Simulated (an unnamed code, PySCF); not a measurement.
# C3H10BN: results and run times by method

C3H10BN (SMILES CBN(C)C) has 15 atoms, and is taken here as neutral and with spin multiplicity 1. An NMR calculation at the PBE0/pcSseg-1 level (135 basis functions) needed 11 s in PySCF, on 1 thread of an Arm Neoverse V2.

Neighbour distances include: C–N 1.45 Å, B–N 1.38 Å, B–C 1.59 Å, C–H 1.08 to 1.10 Å. NMR calculations, computed with PySCF 2.14.0 (with in-house routines). Settings: density fitting. Each run used 1 thread of an Arm Neoverse V2.
- LDA (aug-cc-pVDZ, 205 functions): 20 s; mean C shielding 165.3 ppm, mean H shielding 28.80 ppm, HOMO–LUMO gap 5.41 eV
- PBE0 (pcSseg-1, 135 functions; also field gradients): 11 s; mean C shielding 156.7 ppm, mean H shielding 29.36 ppm, HOMO–LUMO gap 7.93 eV

No cost ratio is given, since the runs differ in settings.

Another geometry was used too. Neighbour distances include: C–N 1.45 Å, B–N 1.38 Å, B–C 1.59 Å, C–H 1.09 to 1.10 Å. Single point, computed with the unnamed code. Settings: def2-SVP (120 functions); no search from other starts. r²SCAN-D4 result: energy −199.69720 hartree.

The r²SCAN-D4/def2-SVP run was launched with `dft run input.yaml --threads 2 --pin off --max-ram 4350MiB --events-out events.jsonl --progress --plain --runs-dir runs`.

Each time is the wall time of a single run on a host shared with other jobs, which makes it rough. The results hold for the settings shown, and need not be converged.
